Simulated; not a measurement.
What r²SCAN and CCSD(T) cost for C4H9BS

C4H9BS (SMILES [BH2-]1[SH+]C12CCC2) has 15 atoms, and is taken here as neutral and with spin multiplicity 1. A run at the CCSD(T)/def2-SVP level (133 basis functions) took 31 s, on 2 threads of an AMD EPYC 7R43 (Zen 3).

Neighbour distances include: C–S 1.90 Å, B–S 2.09 Å, C–C 1.53 to 1.55 Å, B–C 1.56 Å. Single points, run with an electronic-structure code. Each run used 2 threads of an AMD EPYC 7R43 (Zen 3).

Method   Basis                       Energy (hartree)  Correlation energy (hartree)  Wall time  Notes
MP2      def2-TZVPP (323 functions)  −579.92105        −0.97313                      15 s       10 frozen orbitals
CCSD(T)  def2-SVP (133 functions)    −579.50440        −0.88845                      31 s       10 frozen orbitals

No ratio is drawn from the two times, since the runs differ in settings.

Another geometry was used too. Neighbour distances include: C–S 1.87 Å, B–S 2.02 Å, C–C 1.52 to 1.54 Å, B–C 1.56 Å. Single point, run with an electronic-structure code. Settings: def2-SVP (133 functions); no search from other starts. r²SCAN-D4 took 3.3 s on 2 threads of an AMD EPYC 7R43 (Zen 3). Result: energy −580.43771 hartree, HOMO–LUMO gap 5.93 eV.

The CCSD(T)/def2-SVP run was launched with:
    dft run input.yaml --threads 2 --pin off --max-ram 5220MiB --events-out events.jsonl --progress --plain --runs-dir runs

Times are wall-clock times, each measured once on a shared host, where other jobs can slow it. The program was a development build of December 2026, and later builds may differ in speed. Unless noted, its times include a search for a lower state from other starts. The results hold for the settings shown, and need not be converged.
